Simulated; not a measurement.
# What B3LYP and PBE-QIDH cost for BSi2H6O2Cl

BSi2H6O2Cl has 12 atoms, and is taken here with a charge of −1 and with spin multiplicity 2. A run at the PBE-QIDH/def2-TZVP level (240 basis functions) needed 84 s, on 4 threads of an Arm Neoverse V2. Every run below took under five minutes.

Neighbour distances: Si–O 1.66 Å, B–Cl 1.79 Å, B–O 1.34 Å, Si–H 1.48 Å. Single points, computed with an electronic-structure code. Settings: unrestricted. Hardware for each run: 4 threads of an Arm Neoverse V2.

| Method | Basis | Energy (hartree) | Wall time | Notes |
| --- | --- | --- | --- | --- |
| B3LYP-D3(BJ)-ATM | cc-pVTZ (276 functions) | −1218.45535 | 42 s |  |
| PBE-QIDH | def2-TZVP (240 functions) | −1217.48806 | 84 s | 18 frozen orbitals; density fitting; also forces |

No ratio is drawn from the two times, since the runs differ in settings.

The PBE-QIDH/def2-TZVP run was launched with `dft run in.yaml --threads 4 --pin off --events-out ev --progress --plain --max-ram 11315MiB`.

Times are wall-clock times, each measured once on a host shared with other jobs, which makes it rough. The program was a development build of December 2026, and later builds may differ in speed. Unless noted, its times include a search for a lower state from other starts. Results belong to these settings; their convergence is not shown here.
